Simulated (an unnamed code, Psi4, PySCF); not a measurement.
# What PBE and CCSD(T) cost for C2H2F2O

C2H2F2O (SMILES FC1OC1F) has 7 atoms, and is taken here as neutral and with spin multiplicity 1.

Neighbour distances: C–F 1.34 Å, C–O 1.40 Å, C–C 1.45 Å, C–H 1.09 Å. Single points, run with the unnamed code. Settings: def2-SVP (80 functions). Each run used 1 thread of an Arm Neoverse V2.

| Method | Energy (hartree) | Correlation energy (hartree) | HOMO–LUMO gap (eV) | Wall time | Notes |
| --- | --- | --- | --- | --- | --- |
| PBE | −351.64775 | – | 8.41 | 4.2 s |  |
| SVWN5 | −349.51842 | – | 8.43 | 2.8 s |  |
| r²SCAN | −351.83587 | – | 9.53 | 8.7 s |  |
| HF | −350.30235 | – | 18.01 | 1.7 s |  |
| B3LYP | −351.99821 | – | 10.35 | 5.4 s |  |
| HSE06 | −351.63362 | – | 10.24 | 5.1 s |  |
| ωB97M-V | −351.90042 | – | 15.08 | 50 s |  |
| PBE-QIDH | −351.50744 | – | – | 6.6 s | 5 frozen orbitals |
| MP2 | −351.11311 | −0.81076 | – | 2.0 s | 5 frozen orbitals |
| RPA@PBE | −351.46532 | −1.21038 | – | 6.9 s | 5 frozen orbitals |
| CCSD(T) | −351.15516 | −0.85281 | – | 21 s | 5 frozen orbitals |

At the same numerical settings on the same kind of machine, PBE-QIDH took about 1.6 times as long as PBE, MP2 about 0.48 times and RPA@PBE about 1.6 times. A ratio under one can come from fewer iterations or a quieter host. No ratio to PBE is drawn for r²SCAN or CCSD(T), since the runs differ in settings. MP2 gives 95 % of the correlation energy of CCSD(T).

Another geometry was used too. Neighbour distances: C–F 1.34 Å, C–O 1.38 Å, C–C 1.47 Å, C–H 1.09 Å. NMR calculations, computed with PySCF 2.14.0 (with in-house routines). Settings: density fitting. Each run used 1 thread of an Arm Neoverse V1.

| Method | Basis | Mean C shielding (ppm) | Mean H shielding (ppm) | HOMO–LUMO gap (eV) | Notes |
| --- | --- | --- | --- | --- | --- |
| KT2 | ANO-RCC-VDZP (80 functions) | 101.9 | 26.36 | 7.38 |  |
| PBE0 | pcSseg-1 (95 functions) | 98.9 | 26.61 | 10.43 | also field gradients |

Neighbour distances: C–F 1.34 Å, C–O 1.40 Å, C–C 1.45 Å, C–H 1.09 Å. Single points, run with Psi4 1.11. Settings: density fitting.

| Method | Basis | Energy (hartree) | Correlation energy (hartree) | HOMO–LUMO gap (eV) | Dipole (D) | Notes |
| --- | --- | --- | --- | --- | --- | --- |
| PBE-D4 | def2-TZVPP (183 functions) | −352.07682 | – | 8.34 | 0.96 |  |
| r²SCAN-D4 | def2-TZVPP (183 functions) | −352.26963 | – | 9.26 | 1.01 |  |
| ωB97M-V | def2-TZVPP (183 functions) | −352.33440 | – | 14.92 | 1.09 |  |
| MP2 | def2-QZVPP (345 functions) | −351.88914 | −1.13505 | – | – | 5 frozen orbitals; density fitting for correlation |
| CCSD(T) | def2-TZVPP (183 functions) | −351.83548 | −1.09680 | – | – | 5 frozen orbitals; density fitting for correlation |

No ratio to PBE-D4/def2-TZVPP is drawn for the higher levels, since the runs differ in hardware or settings.

The CCSD(T)/def2-TZVPP run was launched with `psi4 -i c2h2f2o.inp -o c2h2f2o.out -n 2`.

Times are wall-clock times, each measured once on a host shared with other jobs, which makes it rough. The times of the unnamed code are those of a development build of December 2026. Unless noted, its times include a search for a lower state from other starts. Results belong to these settings; their convergence is not shown here.
